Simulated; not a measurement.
Timings for CHAuO: PBE, PBE0 and more

CHAuO has 4 atoms, and is taken here as neutral and with spin multiplicity 3, which need not be its ground state. A run at the PBE0-D4/def2-TZVP level (108 basis functions) finished in 12 s, on 4 threads of an Arm Neoverse V2. Every run below took under a minute.

Neighbour distances: Au–C 1.97 Å, C–O 1.13 Å, Au–H 1.61 Å. Single points, computed with an electronic-structure code. Settings: def2-TZVP (108 functions); unrestricted; no search from other starts; core potential. Hardware for each run: 4 threads of an Arm Neoverse V2.

Method     Energy (hartree)  Wall time  Notes
PBE-D4     −249.49028        3.5 s      started from an earlier run
r²SCAN-D4  −249.57020        12 s       started from an earlier run
PBE0-D4    −249.43678        12 s

No ratio to PBE-D4 is drawn for r²SCAN-D4 or PBE0-D4, because of different settings or a start from an earlier run.

The PBE0-D4 run was launched with:
    dft run in.yaml --threads 4 --pin off --events-out ev --progress --plain --max-ram 3916MiB

Each time is the wall time of a single run on a host shared with other jobs, which makes it rough. The program was a development build of December 2026, and later builds may differ in speed. The results hold for the settings shown, and need not be converged.
